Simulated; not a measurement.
How long does r²SCAN take for C3H10GeOSi?

C3H10GeOSi (SMILES C=[CH][GeH2][SiH2]OC) has 16 atoms, and is taken here as neutral and with spin multiplicity 1. A run at the r²SCAN-D4/def2-SVP level (156 basis functions) needed 1.9 s, on 4 threads of an Arm Neoverse V2. Every run below took under ten seconds.

Neighbour distances include: Ge–Si 2.35 Å, Ge–C 1.96 Å, Si–O 1.62 Å, C–O 1.39 Å. Single points, run with an electronic-structure code. Each run used 4 threads of an Arm Neoverse V2.

Method     Basis                     Energy (hartree)  Wall time  Notes
r²SCAN-D4  def2-SVP (156 functions)  −2561.39730       1.9 s      no search from other starts
HF         STO-3G (57 functions)     −2529.23915       0.22 s

No ratio is drawn from the two times, since the runs differ in settings.

The r²SCAN-D4/def2-SVP run was launched with:
    dft run input.yaml --threads 4 --pin off --max-ram 7830MiB --events-out events.jsonl --progress --plain --runs-dir runs

Times are wall-clock times, each measured once on a host shared with other jobs, which makes it rough. The times of the program are those of a development build of December 2026. Unless noted, its times include a search for a lower state from other starts. Results belong to these settings; their convergence is not shown here.
